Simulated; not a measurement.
The cost of calculations on C3H6ClGeN

C3H6ClGeN (SMILES C=[C](C=N)[GeH2][Cl]) has 12 atoms, and is taken here as neutral and with spin multiplicity 1. A run at the CCSD(T)/def2-SVP level (136 basis functions) took 25 s, on 4 threads of an Arm Neoverse V1. Every run below took under a minute.

Neighbour distances include: Ge–Cl 2.18 Å, Ge–C 1.96 Å, C–N 1.29 Å, C–C 1.35 to 1.47 Å. Single points, run with an electronic-structure code. Hardware for each run: 4 threads of an Arm Neoverse V1.

Method   Basis                       Energy (hartree)  Correlation energy (hartree)  Wall time  Notes
MP2      def2-TZVPP (298 functions)  −2707.62109       −1.12466                      9.0 s      18 frozen orbitals
CCSD(T)  def2-SVP (136 functions)    −2706.88249       −1.00206                      25 s       18 frozen orbitals

No cost ratio is given, since the runs differ in settings.

Another geometry was used too. Neighbour distances include: Ge–Cl 2.10 Å, Ge–C 1.98 Å, C–N 1.26 Å, C–C 1.33 to 1.45 Å. Single point, computed with an electronic-structure code. Settings: def2-SVP (136 functions); no search from other starts. r²SCAN-D4 took 1.8 s on 4 threads of an Arm Neoverse V1. Result: energy −2709.21001 hartree.

The CCSD(T)/def2-SVP run was launched with:
    dft run input.yaml --threads 4 --pin off --max-ram 7830MiB --events-out events.jsonl --progress --plain --runs-dir runs

Times are wall-clock times, each measured once on a host shared with other jobs, which makes it rough. The times of the program are those of a development build of December 2026. Unless noted, its times include a search for a lower state from other starts. The results hold for the settings shown, and need not be converged.
